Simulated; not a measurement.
# CoSi18N24 at 2 levels of theory: results, times and hardware

The system is a supercell of composition CoSi18N24 with a charge of +1 per cell. A run at the r²SCAN level (43 atoms, 1×1×1 shifted k mesh) needed 8.4 s, on 8 threads of an Intel Xeon 6975P-C (Granite Rapids).

Cell: 43 atoms, edges of 7.663, 7.663 and 8.778 Å, angles of 90°, 90° and 120°, 10.38 Å³ per atom. Single points with forces, run with an electronic-structure code. Settings: spin-polarised; total moment held. Each one ran with 8 threads of an Intel Xeon 6975P-C (Granite Rapids).
- PBE (plane waves to 420 eV with PAW (an earlier set); 2×2×2 shifted mesh; started from an earlier run; also populations, field gradients and analysis of states): 11 s; gap 1.42 eV, largest force 0.175 eV/Å, net moment 2.00 μB
- r²SCAN (plane waves to 500 eV with PAW (an earlier set); 1×1×1 shifted mesh): 8.4 s; gap 2.92 eV, largest force 0.101 eV/Å, net moment 2.00 μB

No cost ratio is given, since the runs differ in settings.

The r²SCAN run was launched with `dft run input.yaml --threads 8 --pin off --max-ram 18841MiB --backend cpu --events-out ev --progress --plain --runs-dir out`.

Each time is the wall time of a single run on a host shared with other jobs, which makes it rough. The times of the program are those of a development build of December 2026. With spin, its times can include a search for a lower state. Gaps lie between the cell's highest filled and lowest empty level on the k mesh. The 1×1×1 mesh is coarse, and a denser one would cost more. Some runs may not have reached the lowest state. The results hold for the settings shown, and need not be converged.
